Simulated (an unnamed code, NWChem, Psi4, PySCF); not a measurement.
The cost of calculations on BHF2

BHF2 (SMILES FBF) has 4 atoms, and is taken here as neutral and with spin multiplicity 3, which need not be its ground state. A run at the CCSD(T)/def2-TZVPP level (107 basis functions) took 75 s in the unnamed code, on 1 thread of an Intel Xeon Platinum 8175M (Skylake).

Neighbour distances: B–F 1.31 Å, B–H 1.19 Å. Single points, run with the unnamed code. Settings: unrestricted.

Method    Basis                       Energy (hartree)  Correlation energy (hartree)  Wall time  Hardware                                               Notes
PBE       def2-TZVPP (107 functions)  −224.84592        –                             7.8 s      1 thread, Intel Xeon Platinum 8175M (Skylake)
SVWN5     def2-TZVPP (107 functions)  −223.52902        –                             4.8 s      1 thread, Intel Xeon Platinum 8175M (Skylake)
r²SCAN    def2-TZVPP (107 functions)  −224.97509        –                             12 s       1 thread, Intel Xeon Platinum 8175M (Skylake)
HF        def2-TZVPP (107 functions)  −224.06936        –                             4.5 s      1 thread, Intel Xeon Platinum 8175M (Skylake)
B3LYP     def2-TZVPP (107 functions)  −225.07127        –                             9.6 s      1 thread, Intel Xeon Platinum 8175M (Skylake)
HSE06     def2-TZVPP (107 functions)  −224.82888        –                             11 s       1 thread, Intel Xeon Platinum 8175M (Skylake)
ωB97M-V   def2-TZVPP (107 functions)  −224.99115        –                             46 s       1 thread, Intel Xeon Platinum 8175M (Skylake)
PBE-QIDH  def2-TZVPP (107 functions)  −224.79791        –                             12 s       1 thread, Intel Xeon Platinum 8175M (Skylake)          3 frozen orbitals
MP2       def2-TZVPP (107 functions)  −224.65230        −0.58294                      4.5 s      1 thread, Intel Xeon Platinum 8175M (Skylake)          3 frozen orbitals
RPA@PBE   def2-TZVPP (107 functions)  −224.95110        −0.93907                      14 s       1 thread, Intel Xeon Platinum 8175M (Skylake)          3 frozen orbitals
CCSD(T)   def2-TZVPP (107 functions)  −224.68063        −0.61127                      75 s       1 thread, Intel Xeon Platinum 8175M (Skylake)          3 frozen orbitals
full CI   STO-3G (16 functions)       −220.92727        –                             2.7 s      1 thread, Intel Xeon Platinum 8488C (Sapphire Rapids)  3 frozen orbitals

No ratio to PBE/def2-TZVPP is drawn for the higher levels, because of different hardware or settings or searches for a lower state. MP2/def2-TZVPP gives 95 % of the correlation energy of CCSD(T)/def2-TZVPP.

The geometry is the same as above. Single points, computed with Psi4 1.11. Settings: def2-TZVPP (107 functions); unrestricted.

Method  Energy (hartree)  Correlation energy (hartree)  Dipole (D)  Notes
PBE     −224.84592        –                             1.29        also forces
M06-L   −225.02697        –                             1.30
HF      −224.06936        –                             3.10
B3LYP   −225.07127        –                             1.61
B2PLYP  −224.92682        –                             –           3 frozen orbitals; density fitting for correlation
MP2     −224.65230        −0.58294                      –           3 frozen orbitals
MP3     −224.65092        −0.58156                      –           3 frozen orbitals
CCSD    −224.66134        −0.59197                      –           3 frozen orbitals

MP2 gives 98 % of the correlation energy of CCSD.

The geometry is the same as above. Single points, computed with PySCF 2.14.0. Settings: def2-TZVPP (107 functions); unrestricted.

Method  Energy (hartree)  Dipole (D)  Notes
PBE     −224.84592        1.29
M06-L   −225.02695        1.30
B3LYP   −225.07127        1.61
B2PLYP  −224.92681        –           3 frozen orbitals

The geometry is the same as above. Single points, computed with NWChem 7.3.0. Settings: def2-TZVPP (107 functions); unrestricted.

Method  Energy (hartree)  Correlation energy (hartree)  Dipole (D)  Notes
PBE     −224.84592        –                             1.29
r²SCAN  −224.97508        –                             1.51
HF      −224.06936        –                             –
PBE0    −224.83832        –                             1.75
B2PLYP  −224.92681        –                             –           3 frozen orbitals
MP2     −224.65230        −0.58294                      –           3 frozen orbitals

The CCSD(T)/def2-TZVPP run was launched with:
    dft run job.yaml --threads 1 --pin off --max-ram 3480MiB --events-out events.jsonl --progress --plain --runs-dir runs

Each time is the wall time of a single run on a host shared with other jobs, which makes it rough. The times of the unnamed code are those of a development build of December 2026. Unless noted, its times include a search for a lower state from other starts. Results belong to these settings; their convergence is not shown here.
